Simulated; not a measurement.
# The cost of calculations on C3H6B2O2

C3H6B2O2 (SMILES C#CBOBOC) has 13 atoms, and is taken here as neutral and with spin multiplicity 1. A run at the CCSD(T)/def2-SVP level (128 basis functions) finished in 26 s, on 2 threads of an Intel Xeon at 2.7 GHz. Every run below took under a minute.

Neighbour distances include: C–O 1.41 Å, B–O 1.34 to 1.36 Å, C–C 1.22 Å, B–C 1.54 Å. Single points, run with an electronic-structure code. Hardware for each run: 2 threads of an Intel Xeon at 2.7 GHz.
- MP2 (def2-TZVPP, 301 functions; 7 frozen orbitals): 10 s; energy −317.52448 hartree, correlation energy −1.12544 hartree
- CCSD(T) (def2-SVP, 128 functions; 7 frozen orbitals): 26 s; energy −317.02537 hartree, correlation energy −0.99271 hartree

No ratio is drawn from the two times, since the runs differ in settings.

Another geometry was used too. Neighbour distances include: C–O 1.41 Å, B–O 1.31 to 1.35 Å, C–C 1.20 Å, B–C 1.53 Å. Single point, run with an electronic-structure code. Settings: def2-SVP (128 functions); no search from other starts. r²SCAN-D4 took 2.1 s on 2 threads of an Intel Xeon at 2.7 GHz. Result: energy −317.71005 hartree.

The CCSD(T)/def2-SVP run was launched with `dft run input.yaml --threads 2 --pin off --max-ram 4350MiB --events-out events.jsonl --progress --plain --runs-dir runs`.

Times are wall-clock times, each measured once on a host shared with other jobs, which makes it rough. The times of the program are those of a development build of December 2026. Unless noted, its times include a search for a lower state from other starts. Results belong to these settings; their convergence is not shown here.
